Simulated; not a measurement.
# C2H2FN at 11 levels of theory: results, times and hardware

C2H2FN (SMILES NC#CF) has 6 atoms, and is taken here as neutral and with spin multiplicity 1. A run at the CCSD(T)/def2-TZVPP level (152 basis functions) needed 8.0 s, on 2 threads of an Intel Xeon 6975P-C (Granite Rapids). Every run below took under ten seconds.

Neighbour distances: C–F 1.28 Å, C–N 1.35 Å, C–C 1.19 Å, N–H 1.01 Å. Single points, run with an electronic-structure code. Each one ran with 2 threads of an Intel Xeon 6975P-C (Granite Rapids).

| Method | Basis | Energy (hartree) | Correlation energy (hartree) | HOMO–LUMO gap (eV) | Dipole (D) | Wall time | Notes |
| --- | --- | --- | --- | --- | --- | --- | --- |
| LDA | def2-TZVPP (152 functions) | −230.21272 | – | 5.22 | – | 0.45 s |  |
| BLYP-D4 | def2-TZVPP (152 functions) | −231.95663 | – | 4.91 | – | 0.65 s |  |
| B97M-V | def2-TZVPP (152 functions) | −231.94524 | – | 5.64 | – | 2.0 s |  |
| r²SCAN-D4 | def2-TZVPP (152 functions) | −231.87330 | – | 6.13 | 2.17 | 1.4 s | also forces |
| HSE06-D4 | def2-TZVPP (152 functions) | −231.73318 | – | 6.50 | – | 0.95 s |  |
| PBE0-D4 | def2-TZVPP (152 functions) | −231.74419 | – | 7.27 | – | 1.1 s |  |
| r²SCAN0-D4 | def2-TZVPP (152 functions) | −231.84074 | – | 7.97 | – | 1.2 s |  |
| PBE-QIDH | def2-TZVPP (152 functions) | −231.70389 | – | – | – | 1.7 s | 4 frozen orbitals |
| MP2 | def2-QZVPP (288 functions) | −231.59206 | −0.81132 | – | – | 5.5 s | 4 frozen orbitals |
| RPA@PBE | def2-TZVPP (152 functions) | −231.88413 | −1.15533 | – | – | 1.5 s | 4 frozen orbitals |
| CCSD(T) | def2-TZVPP (152 functions) | −231.56593 | −0.79530 | – | – | 8.0 s | 4 frozen orbitals |

With matching settings and hardware, PBE-QIDH/def2-TZVPP took about 0.87 times as long as B97M-V/def2-TZVPP, RPA@PBE/def2-TZVPP about 0.77 times and CCSD(T)/def2-TZVPP about 4.1 times. A ratio under one can come from fewer iterations or a quieter host. No ratio to B97M-V/def2-TZVPP is drawn for HSE06-D4/def2-TZVPP or MP2/def2-QZVPP, because of different settings or a very short run.

The CCSD(T)/def2-TZVPP run was launched with `dft run in.yaml --threads 2 --pin off --events-out ev --progress --plain --max-ram 4352MiB`.

Times are wall-clock times, each measured once on a host shared with other jobs, which makes it rough. The program was a development build of December 2026, and later builds may differ in speed. Unless noted, its times include a search for a lower state from other starts. Results belong to these settings; their convergence is not shown here.
